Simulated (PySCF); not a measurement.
# Timings for C4H3F6NOSi: ωB97X-D and PBE0

C4H3F6NOSi (SMILES N#CC(O[SiH2]C(F)(F)F)C(F)(F)F) has 16 atoms, and is taken here as neutral and with spin multiplicity 1. An NMR calculation at the PBE0/pcSseg-1 level (243 basis functions) needed 57 s in PySCF, on 2 threads of an AMD EPYC 7R43 (Zen 3). Every run below took under five minutes.

Neighbour distances include: Si–O 1.67 Å, Si–C 1.93 Å, C–F 1.32 to 1.35 Å, C–O 1.39 Å. NMR calculations, computed with PySCF 2.14.0 (with in-house routines). Settings: density fitting. Hardware for each run: 2 threads of an AMD EPYC 7R43 (Zen 3).

| Method | Basis | Mean C shielding (ppm) | Mean H shielding (ppm) | HOMO–LUMO gap (eV) | Wall time | Notes |
| --- | --- | --- | --- | --- | --- | --- |
| PBE0 | pcSseg-1 (243 functions) | 74.1 | 26.43 | 8.64 | 57 s | also field gradients and fields on a grid |
| ωB97X-D | pcSseg-2 (517 functions) | 70.1 | 26.43 | 12.25 | 3.6 min |  |

No cost ratio is given, since the runs differ in settings.

Times are wall-clock times, each measured once on a host shared with other jobs, which makes it rough. The results hold for the settings shown, and need not be converged.
